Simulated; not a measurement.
How long does r²SCAN take for CH5AlClIn?

CH5AlClIn has 9 atoms, and is taken here as neutral and with spin multiplicity 1. A run at the r²SCAN-D4/def2-SVP level (101 basis functions) needed 2.3 s, on 2 threads of an Arm Neoverse V2. Every run below took under ten seconds.

Neighbour distances include: In–Cl 2.84 Å, In–C 2.48 Å, Al–Cl 2.13 Å, Al–C 1.93 Å. No bond of normal length joins CH3AlClIn, H and H, which come within 0.81 Å. Single points, computed with an electronic-structure code. Each run used 2 threads of an Arm Neoverse V2.

Method     Basis                     Energy (hartree)  Wall time  Notes
r²SCAN-D4  def2-SVP (101 functions)  −933.63814        2.3 s      no search from other starts; core potential
HF         STO-3G (55 functions)     −6416.77113       0.46 s

No cost ratio is given, since the runs differ in settings.

The r²SCAN-D4/def2-SVP run was launched with:
    dft run input.yaml --threads 2 --pin off --max-ram 4350MiB --events-out events.jsonl --progress --plain --runs-dir runs

Times are wall-clock times, each measured once on a host shared with other jobs, which makes it rough. The program was a development build of December 2026, and later builds may differ in speed. Unless noted, its times include a search for a lower state from other starts. The results hold for the settings shown, and need not be converged.
